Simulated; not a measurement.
Timings for C2H10B2S2: BLYP, CCSD(T) and more

C2H10B2S2 (SMILES C[BH-]1[SH+][BH-](C)[SH+]1) has 16 atoms, and is taken here as neutral and with spin multiplicity 1. A run at the CCSD(T)/def2-SVP level (142 basis functions) needed 20 s, on 4 threads of an Arm Neoverse V2. Every run below took under a minute.

Neighbour distances include: B–S 1.97 to 2.00 Å, B–C 1.58 Å, S–H 1.34 to 1.35 Å, C–H 1.09 Å. Single points, computed with an electronic-structure code. Each run used 4 threads of an Arm Neoverse V2.

Method     Basis                       Energy (hartree)  Correlation energy (hartree)  HOMO–LUMO gap (eV)  Dipole (D)  Wall time  Notes
BLYP-D4    def2-TZVPP (348 functions)  −928.38206        –                             5.74                –           4.4 s
revPBE-D4  def2-TZVPP (348 functions)  −928.31304        –                             5.84                –           4.0 s
B97M-V     def2-TZVPP (348 functions)  −928.27564        –                             6.28                –           17 s
r²SCAN-D4  def2-TZVPP (348 functions)  −928.31672        –                             6.38                0.68        9.5 s      also forces
HSE06-D4   def2-TZVPP (348 functions)  −927.99133        –                             7.11                –           7.5 s
LC-ωPBE    def2-TZVPP (348 functions)  −928.14052        –                             12.73               –           5.5 s
PBE0-D4    def2-TZVPP (348 functions)  −928.01654        –                             7.88                –           7.0 s
B2PLYP     def2-TZVPP (348 functions)  −928.05620        –                             –                   –           13 s       14 frozen orbitals
MP2        def2-TZVPP (348 functions)  −927.06700        −0.96431                      –                   –           8.5 s      14 frozen orbitals
RPA@PBE    def2-TZVPP (348 functions)  −927.69973        −1.66327                      –                   –           13 s       14 frozen orbitals
CCSD(T)    def2-SVP (142 functions)    −926.56788        −0.87692                      –                   –           20 s       14 frozen orbitals

With matching settings and hardware, B2PLYP/def2-TZVPP took about 2.9 times as long as BLYP-D4/def2-TZVPP, MP2/def2-TZVPP about 2.0 times and RPA@PBE/def2-TZVPP about 2.9 times. No ratio to BLYP-D4/def2-TZVPP is drawn for r²SCAN-D4/def2-TZVPP or CCSD(T)/def2-SVP, since the runs differ in settings.

The CCSD(T)/def2-SVP run was launched with:
    dft run in.yaml --threads 4 --pin off --events-out ev --progress --plain --max-ram 11315MiB

Times are wall-clock times, each measured once on a host shared with other jobs, which makes it rough. The times of the program are those of a development build of December 2026. Unless noted, its times include a search for a lower state from other starts. Results belong to these settings; their convergence is not shown here.
